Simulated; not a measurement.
# Timings for In32P33: PBEsol and HSE06

The system is a supercell of composition In32P33 with a charge of −2 per cell. A run at the HSE06 level (65 atoms, 1×1×1 shifted k mesh) needed 56 s, on one NVIDIA GB200 GPU and 8 threads of an Arm Neoverse V2.

Cell: 65 atoms, edges of 11.756 Å, angles of 90°, 25.00 Å³ per atom. Single point with forces, populations and analysis of states, computed with an electronic-structure code. Settings: plane waves to 420 eV with PAW; a 1×1×1 shifted k mesh; spin-polarised; symmetry off. HSE06 took 56 s on one NVIDIA GB200 GPU and 8 threads of an Arm Neoverse V2. Result: largest force 0.238 eV/Å.

At one k point in this cell, the results of HSE06 may be off.

Starting cell: 65 atoms, edges of 11.756 Å, angles of 90°, 25.00 Å³ per atom. Its atoms' positions may differ from those above. Relaxation of the atoms, computed with an electronic-structure code. Further output: populations. Settings: plane waves to 420 eV with PAW; a 1×1×1 shifted k mesh; spin-polarised; symmetry off. PBEsol took 19 s on one NVIDIA GB200 GPU and 8 threads of an Arm Neoverse V2. Result: gap 0.06 eV, net moment 0.91 μB.

The HSE06 run was launched with `dft run in.yaml --threads 8 --pin off --max-ram 118750MiB --runs-dir r --events-out ev --progress --plain --backend cuda --devices 0, --max-vram 170GiB`.

Times are wall-clock times, each measured once on a shared host, where other jobs can slow it. Other jobs may have used the GPU too. The program was a development build of December 2026, and later builds may differ in speed. With spin, its times can include a search for a lower state. Gaps lie between the cell's highest filled and lowest empty level on the k mesh. The results hold for the settings shown, and need not be converged.
